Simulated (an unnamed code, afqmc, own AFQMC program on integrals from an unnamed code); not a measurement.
# The cost of calculations on CH2Mn

CH2Mn has 4 atoms, and is taken here as neutral and with spin multiplicity 8, which need not be its ground state. A run at the CCSD(T)/def2-QZVPP level (217 basis functions) took 8.0 s in the unnamed code, on one NVIDIA H100 GPU and 1 thread of an AMD EPYC 7R13 (Zen 3).

Neighbour distances: Mn–C 2.01 Å, C–H 1.10 Å. Single points, run with the unnamed code.

| Method | Basis | Energy (hartree) | Correlation energy (hartree) | Wall time | Hardware | Notes |
| --- | --- | --- | --- | --- | --- | --- |
| PBE | def2-SVP (55 functions) | −1189.69726 | – | 1.9 s | 1 thread, Arm Neoverse V1 | unrestricted |
| revPBE | def2-SVP (55 functions) | −1189.88457 | – | 1.9 s | 1 thread, Arm Neoverse V1 | unrestricted |
| r²SCAN | def2-SVP (55 functions) | −1189.96960 | – | 2.3 s | 1 thread, AMD EPYC 7R13 (Zen 3) | unrestricted |
| HF | def2-SVP (55 functions) | −1188.62645 | – | 1.1 s | 1 thread, Arm Neoverse V1 | unrestricted |
| B3LYP | def2-SVP (55 functions) | −1190.02925 | – | 2.5 s | 1 thread, Arm Neoverse V1 | unrestricted |
| PBE0 | def2-SVP (55 functions) | −1189.74767 | – | 1.5 s | 1 thread, AMD EPYC 7R13 (Zen 3) | unrestricted |
| ωB97M-V | def2-SVP (55 functions) | −1189.90531 | – | 7.0 s | 1 thread, AMD EPYC 7R13 (Zen 3) | unrestricted |
| B2PLYP | def2-SVP (55 functions) | −1189.67328 | – | 3.0 s | 1 thread, Arm Neoverse V1 | 10 frozen orbitals; unrestricted |
| MP2 | STO-3G (25 functions) | −1176.22905 | −0.08708 | 2.0 s | 1 thread, Arm Neoverse V1 | 6 frozen orbitals; restricted open-shell |
| RPA@PBE | def2-SVP (55 functions) | −1188.95873 | −0.36369 | 2.9 s | 1 thread, Arm Neoverse V1 | 10 frozen orbitals; unrestricted |
| SC-NEVPT2(13,11) | def2-SVP (55 functions) | −1188.79472 | – | 11 s | 1 thread, Arm Neoverse V1 | frozen core; restricted open-shell |
| CCSD(T) | def2-SVP (55 functions) | −1188.84415 | −0.21770 | 8.5 s | 1 thread, Arm Neoverse V1 | 10 frozen orbitals; unrestricted; also forces |
| CCSD(T) | def2-QZVPP (217 functions) | −1189.16611 | −0.31448 | 8.0 s | 1 × NVIDIA H100 + 1 thread, AMD EPYC 7R13 (Zen 3) | 10 frozen orbitals; unrestricted |
| CCSDT | 6-31G (42 functions) | −1188.81099 | −0.14477 | 77 s | 1 thread, Arm Neoverse V1 | 10 frozen orbitals; restricted open-shell; also forces |
| CCSDT(Q) | def2-SVP (55 functions) | −1188.84505 | −0.21860 | 60 s | 1 thread, Arm Neoverse V1 | 10 frozen orbitals; unrestricted |

No ratio to PBE/def2-SVP is drawn for the higher levels, because of different hardware or settings or searches for a lower state. CCSDT(Q)/def2-SVP lies 0.90 millihartree below CCSD(T)/def2-SVP. A busy host probably lengthened the run of MP2/STO-3G.

The geometry is the same as above. Single point, run with afqmc (an in-house AFQMC program). Settings: def2-SVP (55 functions); unrestricted; 13 correlated electrons; integrals made beforehand. AFQMC/CISD (phaseless, with the CISD trial state; statistical error 0.11 millihartree) result: energy −1188.84485 hartree.

The CCSD(T)/def2-QZVPP run was launched with `dft run in.yaml --threads 1 --pin off --events-out ev --progress --plain --max-ram 16896MiB --backend cuda --devices 0, --max-vram 18GiB`.

Each time is the wall time of a single run on a shared host, where other jobs can slow it. Other jobs may have used the GPU too. The times of the unnamed code are those of a development build of December 2026. Unless noted, its times include a search for a lower state from other starts. Results belong to these settings; their convergence is not shown here.
